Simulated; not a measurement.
# MoTe2: results and run times by method

MoTe2 has 3 atoms, and is taken here as neutral and with spin multiplicity 1. A run at the CCSD(T)/def2-TZVPP level (156 basis functions) finished in 94 s, on 4 threads of an Arm Neoverse V2, building on an earlier run.

Neighbour distances: Mo–Te 2.43 Å. Single points, run with an electronic-structure code. Settings: no search from other starts. Each one ran with 4 threads of an Arm Neoverse V2.

| Method | Basis | Energy (hartree) | Correlation energy (hartree) | HOMO–LUMO gap (eV) | Wall time | Notes |
| --- | --- | --- | --- | --- | --- | --- |
| PBE-D4 | def2-TZVP (140 functions) | −604.29225 | – | 0.01 | 1.4 s | core potential; started from an earlier run |
| B97M-V | def2-TZVP (140 functions) | −604.22889 | – | 0.50 | 6.0 s | core potential; started from an earlier run |
| r²SCAN-D4 | def2-TZVP (140 functions) | −604.50321 | – | 0.45 | 3.2 s | core potential; started from an earlier run |
| HF | STO-3G (81 functions) | −17030.17680 | – | 8.43 | 1.1 s |  |
| HSE06-D4 | def2-TZVP (140 functions) | −604.26056 | – | 1.44 | 3.0 s | core potential; started from an earlier run |
| PBE0-D4 | def2-TZVP (140 functions) | −604.26324 | – | 2.21 | 4.0 s | core potential; started from an earlier run |
| r²SCANh-D4 | def2-TZVP (140 functions) | −604.45318 | – | 1.25 | 3.3 s | core potential; started from an earlier run |
| MP2 | def2-TZVP (140 functions) | −602.87546 | −1.37993 | – | 9.0 s | 8 frozen orbitals; core potential; started from an earlier run |
| RPA@PBE | def2-TZVP (140 functions) | −603.19920 | −1.77530 | – | 11 s | 8 frozen orbitals; core potential; started from an earlier run |
| CCSD(T) | def2-TZVPP (156 functions) | −602.92866 | −1.42963 | – | 94 s | 8 frozen orbitals; core potential; started from an earlier run |

No ratio to PBE-D4/def2-TZVP is drawn for the higher levels, because of different settings or a start from an earlier run. The T1 diagnostic reaches 0.052, so coupled cluster is less dependable here than usual.

The CCSD(T)/def2-TZVPP run was launched with `dft run in.yaml --threads 4 --pin off --events-out ev --progress --plain --max-ram 3916MiB`.

Times are wall-clock times, each measured once on a host shared with other jobs, which makes it rough. The times of the program are those of a development build of December 2026. The results hold for the settings shown, and need not be converged.
